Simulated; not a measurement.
# What PBE and CCSD(T) cost for C3H11Al

C3H11Al has 15 atoms, and is taken here as neutral and with spin multiplicity 1. A run at the CCSD(T)/def2-TZVPP level (289 basis functions) finished in 83 s, on 8 threads of an Intel Xeon Platinum 8259CL (Cascade Lake). Every run below took under five minutes.

Neighbour distances: Al–C 1.96 Å, C–C 1.53 Å, Al–H 1.59 Å, C–H 1.09 to 1.10 Å. No bond of normal length joins C2H7Al and CH4, which come within 2.38 Å. The geometry need not be a minimum. Single points, computed with an electronic-structure code. Hardware for each run: 8 threads of an Intel Xeon Platinum 8259CL (Cascade Lake).

| Method | Basis | Energy (hartree) | Correlation energy (hartree) | HOMO–LUMO gap (eV) | Wall time | Notes |
| --- | --- | --- | --- | --- | --- | --- |
| LDA | def2-TZVPP (289 functions) | −361.14633 | – | – | 1.6 s |  |
| PBE-D4 | def2-TZVPP (289 functions) | −363.08161 | – | – | 2.3 s |  |
| B97M-V | def2-TZVPP (289 functions) | −363.35303 | – | – | 6.5 s |  |
| r²SCAN-D4 | def2-TZVPP (289 functions) | −363.29286 | – | – | 3.8 s |  |
| HF | STO-3G (35 functions) | −357.61567 | – | – | 0.20 s |  |
| B3LYP-D4 | def2-TZVPP (289 functions) | −363.45595 | – | – | 2.9 s |  |
| PBE0-D4 | def2-TZVPP (289 functions) | −363.13477 | – | 6.82 | 3.2 s |  |
| ωB97M-V | def2-TZVPP (289 functions) | −363.28913 | – | – | 7.0 s |  |
| PBE-QIDH | def2-TZVPP (289 functions) | −363.02592 | – | – | 6.0 s | 8 frozen orbitals |
| MP2 | def2-QZVPP (571 functions) | −362.66035 | −0.68907 | – | 23 s | 8 frozen orbitals |
| RPA@PBE | def2-TZVPP (289 functions) | −363.08347 | −1.16896 | – | 4.8 s | 8 frozen orbitals |
| CCSD(T) | def2-TZVPP (289 functions) | −362.69292 | −0.73517 | – | 83 s | 8 frozen orbitals |

At the same numerical settings on the same kind of machine, PBE-QIDH/def2-TZVPP took about 2.6 times as long as PBE-D4/def2-TZVPP, RPA@PBE/def2-TZVPP about 2.1 times and CCSD(T)/def2-TZVPP about 36 times. No ratio to PBE-D4/def2-TZVPP is drawn for MP2/def2-QZVPP, since the runs differ in settings.

The CCSD(T)/def2-TZVPP run was launched with `dft run in.yaml --threads 8 --pin off --events-out ev --progress --plain --max-ram 19148MiB`.

Times are wall-clock times, each measured once on a shared host, where other jobs can slow it. The times of the program are those of a development build of December 2026. Unless noted, its times include a search for a lower state from other starts. Results belong to these settings; their convergence is not shown here.
